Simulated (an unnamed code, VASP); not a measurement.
# How long does HSE06 take for Ga3AlO6?

The system is a crystal of composition Ga3AlO6. A run at the HSE06 level (20 atoms, 1×4×2 k mesh) needed 51 s in the unnamed code, on 8 threads of an AMD EPYC (Zen 3), building on an earlier run.

Cell: 20 atoms, space group P2/m, edges of 12.214, 3.037 and 5.750 Å, angles of 90°, 104.1° and 90°, 10.35 Å³ per atom. Single points, computed with the unnamed code. Settings: no spin polarisation. Hardware for each run: 8 threads of an AMD EPYC (Zen 3).
- PBE (plane waves to 420 eV with PAW; 2×6×4 mesh): 8.6 s; gap 2.57 eV
- r²SCAN (plane waves to 500 eV with PAW; 2×6×4 mesh): 19 s; gap 3.22 eV
- HSE06 (plane waves to 420 eV with PAW; 1×4×2 mesh; started from an earlier run): 51 s; gap 4.35 eV

No ratio to PBE is drawn for r²SCAN or HSE06, since the runs differ in settings.

Another cell: 20 atoms, space group P2/m, edges of 12.214, 3.037 and 5.750 Å, angles of 90°, 103.6° and 90°, 10.37 Å³ per atom. Single points with forces and stress, run with VASP 6.6.1. Settings: no spin polarisation.
- PBE (plane waves to 600 eV with PAW (Al, Ga_d, O); 1×4×2 mesh): gap 2.73 eV, pressure 5.7 GPa, largest force 0.253 eV/Å
- r²SCAN (plane waves to 660 eV with PAW (Al, Ga_d, O); 2×6×4 mesh): gap 3.40 eV, pressure −1.4 GPa, largest force 0.217 eV/Å
- HSE06 (plane waves to 520 eV with PAW (Al, Ga_d, O); 1×4×2 mesh; PRECFOCK = Fast): gap 4.55 eV, pressure −1.8 GPa, largest force 0.213 eV/Å

The HSE06 (unnamed code) run was launched with `dft run input.yaml --threads 8 --pin off --max-ram 23552MiB --backend cpu --events-out ev --progress --plain --runs-dir out`.

Each time is the wall time of a single run on a host shared with other jobs, which makes it rough. The unnamed code was a development build of December 2026, and later builds may differ in speed. Gaps are read on the k mesh, which can miss the band edges. The results hold for the settings shown, and need not be converged.
